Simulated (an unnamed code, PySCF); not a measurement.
The cost of calculations on C6H10BN

C6H10BN (SMILES [BH3-][NH2+]c1ccccc1) has 18 atoms, and is taken here as neutral and with spin multiplicity 1. A run at the CCSD(T)/def2-SVP level (162 basis functions) finished in 56 s in the unnamed code, on 4 threads of an Arm Neoverse V1.

Neighbour distances include: C–N 1.45 Å, C–C 1.40 Å, B–N 1.66 Å, N–H 1.02 Å. Single points, computed with the unnamed code. Hardware for each run: 4 threads of an Arm Neoverse V1.

Method   Basis                       Energy (hartree)  Correlation energy (hartree)  Wall time  Notes
MP2      def2-TZVPP (388 functions)  −313.56285        −1.29719                      14 s       8 frozen orbitals
CCSD(T)  def2-SVP (162 functions)    −313.10208        −1.17663                      56 s       8 frozen orbitals

No cost ratio is given, since the runs differ in settings.

Another geometry was used too. Neighbour distances include: C–N 1.44 Å, B–N 1.65 Å, C–C 1.39 Å, N–H 1.02 Å. NMR calculation, computed with PySCF 2.14.0 (with in-house routines). Settings: pcSseg-1 (186 functions); density fitting; CAM-B3LYP. Result: mean C shielding 45.2 ppm, mean H shielding 26.13 ppm, HOMO–LUMO gap 9.04 eV.

Another geometry was used too. Neighbour distances include: C–N 1.42 Å, C–C 1.38 to 1.39 Å, B–N 1.68 Å, N–H 1.01 Å. Single point, run with the unnamed code. Settings: def2-SVP (162 functions); no search from other starts. r²SCAN-D4 took 2.6 s on 4 threads of an Arm Neoverse V1. Result: energy −313.83370 hartree.

The CCSD(T)/def2-SVP run was launched with:
    dft run input.yaml --threads 4 --pin off --max-ram 7830MiB --events-out events.jsonl --progress --plain --runs-dir runs

Each time is the wall time of a single run on a shared host, where other jobs can slow it. The times of the unnamed code are those of a development build of December 2026. Unless noted, its times include a search for a lower state from other starts. Results belong to these settings; their convergence is not shown here.
